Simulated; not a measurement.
The cost of calculations on C2H6GeS

C2H6GeS (SMILES C[CH2][Ge][SH]) has 10 atoms, and is taken here as neutral and with spin multiplicity 1. A run at the CCSD(T)/def2-TZVPP level (236 basis functions) took 31 s, on 4 threads of an Intel Xeon 6975P-C (Granite Rapids). Every run below took under a minute.

Neighbour distances include: Ge–S 2.23 Å, Ge–C 2.01 Å, C–C 1.51 Å, S–H 1.35 Å. Single points, computed with an electronic-structure code. Hardware for each run: 4 threads of an Intel Xeon 6975P-C (Granite Rapids).

Method      Basis                       Energy (hartree)  Correlation energy (hartree)  HOMO–LUMO gap (eV)  Dipole (D)  Wall time  Notes
BLYP-D4     def2-TZVPP (236 functions)  −2555.10340       –                             2.63                –           1.1 s
revPBE-D4   def2-TZVPP (236 functions)  −2554.84528       –                             2.68                –           1.1 s
B97M-V      def2-TZVPP (236 functions)  −2554.58417       –                             3.03                –           3.7 s
r²SCAN-D4   def2-TZVPP (236 functions)  −2554.98751       –                             2.95                2.12        2.4 s      also forces
HSE06-D4    def2-TZVPP (236 functions)  −2554.56863       –                             3.68                –           1.8 s
PBE0-D4     def2-TZVPP (236 functions)  −2554.58095       –                             4.45                –           1.6 s
r²SCANh-D4  def2-TZVPP (236 functions)  −2554.97458       –                             3.62                –           2.4 s
PBE-QIDH    def2-TZVPP (236 functions)  −2554.14474       –                             –                   –           3.0 s      16 frozen orbitals
MP2         def2-QZVPP (453 functions)  −2553.30471       −1.07047                      –                   –           14 s       16 frozen orbitals
RPA@PBE     def2-TZVPP (236 functions)  −2553.38974       −1.27242                      –                   –           2.5 s      16 frozen orbitals
CCSD(T)     def2-TZVPP (236 functions)  −2553.02302       −0.84556                      –                   –           31 s       16 frozen orbitals

At the same numerical settings on the same kind of machine, PBE-QIDH/def2-TZVPP took about 2.6 times as long as BLYP-D4/def2-TZVPP, RPA@PBE/def2-TZVPP about 2.2 times and CCSD(T)/def2-TZVPP about 27 times. No ratio to BLYP-D4/def2-TZVPP is drawn for r²SCAN-D4/def2-TZVPP or MP2/def2-QZVPP, since the runs differ in settings.

The CCSD(T)/def2-TZVPP run was launched with:
    dft run in.yaml --threads 4 --pin off --events-out ev --progress --plain --max-ram 10444MiB

Times are wall-clock times, each measured once on a host shared with other jobs, which makes it rough. The times of the program are those of a development build of December 2026. Unless noted, its times include a search for a lower state from other starts. The results hold for the settings shown, and need not be converged.
